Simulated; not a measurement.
# How long does RPA@PBE take for YAg6?

YAg6 has 7 atoms, and is taken here with a charge of −1 and with spin multiplicity 1. A run at the RPA@PBE/def2-TZVPD level (280 basis functions) needed 52 s, on 4 threads of an Arm Neoverse V2, building on an earlier run. Every run below took under a minute.

Neighbour distances: Ag–Ag 2.63 to 2.80 Å, Y–Ag 2.84 to 3.27 Å. Single points, computed with an electronic-structure code. Settings: no search from other starts. Each run used 4 threads of an Arm Neoverse V2.

| Method | Basis | Energy (hartree) | Correlation energy (hartree) | HOMO–LUMO gap (eV) | Wall time | Notes |
| --- | --- | --- | --- | --- | --- | --- |
| BLYP-D4 | def2-TZVPD (280 functions) | −920.29659 | – | 0.35 | 6.5 s | core potential; started from an earlier run |
| PBE-D4 | def2-TZVPD (280 functions) | −920.59561 | – | 0.37 | 8.0 s | core potential; started from an earlier run; also forces |
| r²SCAN-D4 | def2-TZVPD (280 functions) | −920.79906 | – | 0.52 | 15 s | core potential; started from an earlier run |
| HF | STO-3G (189 functions) | −34176.89534 | – | 4.96 | 30 s |  |
| PBE0-D4 | def2-TZVPD (280 functions) | −920.42409 | – | 1.53 | 13 s | core potential; started from an earlier run |
| r²SCAN0-D4 | def2-TZVPD (280 functions) | −920.49873 | – | 1.62 | 23 s | core potential; started from an earlier run |
| r²SCANh-D4 | def2-TZVPD (280 functions) | −920.67679 | – | 0.96 | 21 s | core potential; started from an earlier run |
| MP2 | def2-TZVPD (280 functions) | −917.91615 | −3.29003 | – | 17 s | no frozen orbitals; core potential; started from an earlier run |
| RPA@PBE | def2-TZVPD (280 functions) | −918.73446 | −4.27857 | – | 52 s | no frozen orbitals; core potential; started from an earlier run |

No ratio to PBE-D4/def2-TZVPD is drawn for the higher levels, since the runs differ in settings. The highest filled level lies above zero in at least one run, where the extra charge is then held only by the finite basis.

The RPA@PBE/def2-TZVPD run was launched with `dft run in.yaml --threads 4 --pin off --events-out ev --progress --plain --max-ram 4787MiB`.

Each time is the wall time of a single run on a host shared with other jobs, which makes it rough. The program was a development build of December 2026, and later builds may differ in speed. The results hold for the settings shown, and need not be converged.
